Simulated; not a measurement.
# How long does CCSD(T) take for C2H2Cl2O?

C2H2Cl2O (SMILES ClC1OC1Cl) has 7 atoms, and is taken here as neutral and with spin multiplicity 1. A run at the CCSD(T)/def2-TZVPP level (205 basis functions) needed 47 s, on 2 threads of an Arm Neoverse V1.

Neighbour distances: C–Cl 1.74 Å, C–O 1.40 Å, C–C 1.45 Å, C–H 1.08 Å. Single points, computed with an electronic-structure code. Each run used 2 threads of an Arm Neoverse V1.

| Method | Basis | Energy (hartree) | Correlation energy (hartree) | HOMO–LUMO gap (eV) | Dipole (D) | Wall time | Notes |
| --- | --- | --- | --- | --- | --- | --- | --- |
| LDA | def2-TZVPP (205 functions) | −1068.88053 | – | 6.38 | – | 1.8 s |  |
| BLYP-D4 | def2-TZVPP (205 functions) | −1073.04935 | – | 6.42 | – | 3.0 s |  |
| B97M-V | def2-TZVPP (205 functions) | −1072.82487 | – | 7.22 | – | 14 s |  |
| r²SCAN-D4 | def2-TZVPP (205 functions) | −1072.94501 | – | 6.99 | 0.86 | 8.0 s | also forces |
| HSE06-D4 | def2-TZVPP (205 functions) | −1072.59553 | – | 8.18 | – | 4.9 s |  |
| PBE0-D4 | def2-TZVPP (205 functions) | −1072.61866 | – | 8.97 | – | 4.7 s |  |
| r²SCAN0-D4 | def2-TZVPP (205 functions) | −1072.91510 | – | 9.31 | – | 8.0 s |  |
| PBE-QIDH | def2-TZVPP (205 functions) | −1072.42012 | – | – | – | 7.5 s | 13 frozen orbitals |
| MP2 | def2-QZVPP (371 functions) | −1071.83888 | −1.01442 | – | – | 25 s | 13 frozen orbitals |
| RPA@PBE | def2-TZVPP (205 functions) | −1072.21356 | −1.48089 | – | – | 7.0 s | 13 frozen orbitals |
| CCSD(T) | def2-TZVPP (205 functions) | −1071.80858 | −1.01638 | – | – | 47 s | 13 frozen orbitals |

On like hardware and at like settings, PBE-QIDH/def2-TZVPP took about 4.2 times as long as LDA/def2-TZVPP, RPA@PBE/def2-TZVPP about 3.9 times and CCSD(T)/def2-TZVPP about 26 times. No ratio to LDA/def2-TZVPP is drawn for r²SCAN-D4/def2-TZVPP or MP2/def2-QZVPP, since the runs differ in settings.

The CCSD(T)/def2-TZVPP run was launched with `dft run in.yaml --threads 2 --pin off --events-out ev --progress --plain --max-ram 4352MiB`.

Each time is the wall time of a single run on a host shared with other jobs, which makes it rough. The times of the program are those of a development build of December 2026. Unless noted, its times include a search for a lower state from other starts. Results belong to these settings; their convergence is not shown here.
